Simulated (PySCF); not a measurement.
# Timings for CH7ClFNSi2: WP04 and PBE0

CH7ClFNSi2 (SMILES C[SiH](F)N[SiH2]Cl) has 13 atoms, and is taken here as neutral and with spin multiplicity 1. A run at the PBE0/def2-SVP level (131 basis functions) finished in 4.0 s in PySCF, on 1 thread of an AMD EPYC 7B13 (Zen 3). Every run below took under a minute.

Neighbour distances include: Si–Cl 2.01 Å, Si–F 1.62 Å, Si–N 1.73 Å, Si–C 1.89 Å. NMR calculation, computed with PySCF 2.14.0 (with in-house routines). Settings: pcSseg-1 (158 functions); density fitting. WP04 took 13 s on 1 thread of an AMD EPYC 7B13 (Zen 3). Result: mean C shielding 175.9 ppm, mean H shielding 29.71 ppm, HOMO–LUMO gap 7.61 eV.

The geometry is the same as above. Single point, computed with PySCF 2.14.0 (with in-house routines). Settings: def2-SVP (131 functions); density fitting. PBE0 took 4.0 s on 1 thread of an AMD EPYC 7B13 (Zen 3). Result: energy −1235.18804 hartree, HOMO–LUMO gap 8.35 eV, dipole 1.61 D.

Times are wall-clock times, each measured once on a host shared with other jobs, which makes it rough. Results belong to these settings; their convergence is not shown here.
